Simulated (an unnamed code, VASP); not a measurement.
# Hf2CuSb3 at 2 levels of theory: results, times and hardware

The system is a crystal of composition Hf2CuSb3. A relaxation of cell and atoms at the r²SCAN+rVV10 level (6 atoms, 6×6×4 k mesh) finished in 43 min in VASP, with 1 MPI rank on an AMD EPYC (Zen 5).

Starting cell: 6 atoms, space group P-6m2, edges of 4.999, 4.999 and 5.788 Å, angles of 90°, 90° and 120°, 20.88 Å³ per atom. Relaxation of cell and atoms, computed with VASP 6.6.1. Settings: plane waves to 660 eV with PAW (Cu, Hf_pv, Sb); a 6×6×4 k mesh; no spin polarisation. r²SCAN+rVV10 took 43 min with 1 MPI rank on an AMD EPYC (Zen 5). Result: relaxed volume 21.16 Å³/atom, no gap.

The time of r²SCAN+rVV10 includes a first relaxation with PBE, which took 10 min.

Starting cell: 6 atoms, space group P-6m2, edges of 4.331, 4.331 and 8.094 Å, angles of 90°, 90° and 120°, 21.92 Å³ per atom. Relaxation of cell and atoms, computed with the unnamed code. Settings: plane waves to 420 eV with PAW; a 6×6×4 k mesh; no spin polarisation; PBEsol. Result: relaxed volume 20.88 Å³/atom, no gap.

Each step of the r²SCAN+rVV10 run was launched with `mpirun -np 1 vasp_std > vasp.out`.

Each time is the wall time of a single run on a shared host, where other jobs can slow it. The unnamed code was a development build of December 2026. The results hold for the settings shown, and need not be converged.
